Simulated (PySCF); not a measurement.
# CHLaN: results and run times by method

CHLaN has 4 atoms, and is taken here with a charge of +3 and with spin multiplicity 1. A run at the B3LYP level (66 basis functions) took 1.1 s in PySCF, on 2 threads of an AMD EPYC 9B45 (Zen 5), building on an earlier run. Every run below took under ten seconds.

Neighbour distances: La–N 2.37 Å, La–C 3.53 Å, C–N 1.16 Å, C–H 1.11 Å. Single points with forces, run with PySCF 2.14.0. Settings: La lcecp-1-SVP with ECP46, N def2-SVP, C def2-SVP, H def2-SVP (66 functions); density fitting; started from an earlier run.

| Method | Energy (hartree) | HOMO–LUMO gap (eV) | Wall time | Hardware |
| --- | --- | --- | --- | --- |
| revPBE | −123.70861 | 4.84 | 1.4 s | 2 threads, AMD EPYC 9B45 (Zen 5) |
| TPSS | −123.72113 | 5.06 | 1.7 s | 2 threads, AMD EPYC 9B45 (Zen 5) |
| r²SCAN | −123.64840 | 5.66 | 1.7 s | 2 threads, AMD EPYC 9B45 (Zen 5) |
| HF | −122.83084 | 13.70 | 3.6 s | 2 threads, Intel Xeon at 2.5 GHz (Skylake/Cascade Lake) |
| B3LYP | −123.69807 | 6.48 | 1.1 s | 2 threads, AMD EPYC 9B45 (Zen 5) |

No ratio to revPBE is drawn for TPSS, r²SCAN or B3LYP, because of a start from an earlier run.

The B3LYP run was launched with `OMP_NUM_THREADS=2 python run.py`.

Times are wall-clock times, each measured once on a host shared with other jobs, which makes it rough. The results hold for the settings shown, and need not be converged.
